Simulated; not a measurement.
# WSi47C48: results and run times by method

The system is a supercell of composition WSi47C48. A run at the HSE06 level (96 atoms, 1×1×1 shifted k mesh) finished in 29 s, on one NVIDIA GB200 GPU and 8 threads of an Arm Neoverse V2. Every run below took under a minute.

Cell: 96 atoms, edges of 9.234, 10.663 and 10.076 Å, angles of 90°, 10.33 Å³ per atom. Single points with forces, populations and analysis of states, run with an electronic-structure code. Settings: a 1×1×1 shifted k mesh; spin-polarised; symmetry off. Each one ran with one NVIDIA GB200 GPU and 8 threads of an Arm Neoverse V2.
- r²SCAN (plane waves to 500 eV with PAW): 5.6 s; gap 1.23 eV, largest force 0.342 eV/Å, net moment 2.00 μB
- HSE06 (plane waves to 420 eV with PAW): 29 s; largest force 0.359 eV/Å

No cost ratio is given, since the runs differ in settings. At one k point in this cell, the results of HSE06 may be off.

The HSE06 run was launched with `dft run in.yaml --threads 8 --pin off --max-ram 118750MiB --runs-dir r --events-out ev --progress --plain --backend cuda --devices 0, --max-vram 170GiB`.

Times are wall-clock times, each measured once on a shared host, where other jobs can slow it. Other jobs may have used the GPU too. The times of the program are those of a development build of December 2026. With spin, its times can include a search for a lower state. Gaps lie between the cell's highest filled and lowest empty level on the k mesh. Results belong to these settings; their convergence is not shown here.
